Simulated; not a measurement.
# What HF and r²SCAN cost for C2H4BFZn

C2H4BFZn (SMILES C=C[BH][Zn][F]) has 9 atoms, and is taken here as neutral and with spin multiplicity 1. A run at the r²SCAN-D4/def2-SVP level (107 basis functions) took 1.8 s, on 2 threads of an Intel Xeon at 2.7 GHz. Every run below took under ten seconds.

Neighbour distances include: Zn–F 1.76 Å, Zn–B 2.02 Å, C–C 1.34 Å, B–C 1.53 Å. Single points, run with an electronic-structure code. Each run used 2 threads of an Intel Xeon at 2.7 GHz.
- r²SCAN-D4 (def2-SVP, 107 functions; no search from other starts): 1.8 s; energy −1982.14201 hartree
- HF (STO-3G, 42 functions): 2.0 s; energy −1956.73170 hartree

No ratio is drawn from the two times, since the runs differ in settings.

The r²SCAN-D4/def2-SVP run was launched with `dft run input.yaml --threads 2 --pin off --max-ram 4350MiB --events-out events.jsonl --progress --plain --runs-dir runs`.

Each time is the wall time of a single run on a shared host, where other jobs can slow it. The times of the program are those of a development build of December 2026. Unless noted, its times include a search for a lower state from other starts. The results hold for the settings shown, and need not be converged.
